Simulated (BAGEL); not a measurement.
# C2H3BClN: results and run times by method

C2H3BClN (SMILES C#CB(N)Cl) has 8 atoms, and is taken here as neutral and with spin multiplicity 1. A run at the B3LYP/cc-pVDZ level (89 basis functions) needed 11 s in BAGEL, on 1 thread of an Arm Neoverse V2.

Neighbour distances include: B–Cl 1.74 Å, C–C 1.20 Å, B–N 1.39 Å, B–C 1.52 Å. Single points, run with BAGEL 1.2.2. Settings: cc-pVDZ (89 functions); density fitting with qzvpp-jkfit. Each run used 1 thread of an Arm Neoverse V2.

| Method | Energy (hartree) | HOMO–LUMO gap (eV) | Dipole (D) | Wall time |
| --- | --- | --- | --- | --- |
| HF | −616.17817 | 14.05 | 2.61 | 1.9 s |
| B3LYP | −617.88441 | 6.93 | 2.57 | 11 s |
| PBE0 | −617.52237 | 7.38 | 2.62 | 11 s |

No ratio to HF is drawn for B3LYP or PBE0, because of a very short run.

The B3LYP run was launched with `BAGEL_NUM_THREADS=1 BAGEL calc.json > calc.out`.

Times are wall-clock times, each measured once on a host shared with other jobs, which makes it rough. Results belong to these settings; their convergence is not shown here.
